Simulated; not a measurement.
# AlH3O at 11 levels of theory: results, times and hardware

AlH3O has 5 atoms, and is taken here with a charge of +1 and with spin multiplicity 4, which need not be its ground state. A run at the CCSDT(Q)/cc-pVDZ level (47 basis functions) needed 40 s, on 1 thread of an Arm Neoverse V1. Every run below took under a minute.

Neighbour distances: Al–O 1.71 Å, Al–H 1.84 Å, O–H 0.95 Å. Single points, run with an electronic-structure code. Settings: cc-pVDZ (47 functions); unrestricted. Each run used 1 thread of an Arm Neoverse V1.

| Method | Energy (hartree) | Correlation energy (hartree) | Wall time | Notes |
| --- | --- | --- | --- | --- |
| PBE | −318.72113 | – | 4.1 s |  |
| revPBE | −318.86883 | – | 4.2 s |  |
| r²SCAN | −318.88511 | – | 8.0 s |  |
| HF | −318.06819 | – | 0.63 s |  |
| B3LYP | −318.95924 | – | 1.6 s |  |
| PBE0 | −318.74275 | – | 1.7 s |  |
| ωB97M-V | −318.87660 | – | 7.5 s |  |
| B2PLYP | −318.75111 | – | 2.8 s | 6 frozen orbitals |
| RPA@PBE | −318.43290 | −0.39421 | 6.5 s | 6 frozen orbitals |
| CCSD(T) | −318.30492 | −0.23673 | 4.9 s | 6 frozen orbitals |
| CCSDT(Q) | −318.30670 | −0.23850 | 40 s | 6 frozen orbitals |

No ratio to PBE is drawn for the higher levels, because of searches for a lower state. CCSDT(Q) lies 1.78 millihartree below CCSD(T).

The CCSDT(Q) run was launched with `dft run in.yaml --threads 1 --pin off --events-out ev --progress --plain --max-ram 2393MiB`.

Each time is the wall time of a single run on a host shared with other jobs, which makes it rough. The program was a development build of December 2026, and later builds may differ in speed. Unless noted, its times include a search for a lower state from other starts. The results hold for the settings shown, and need not be converged.
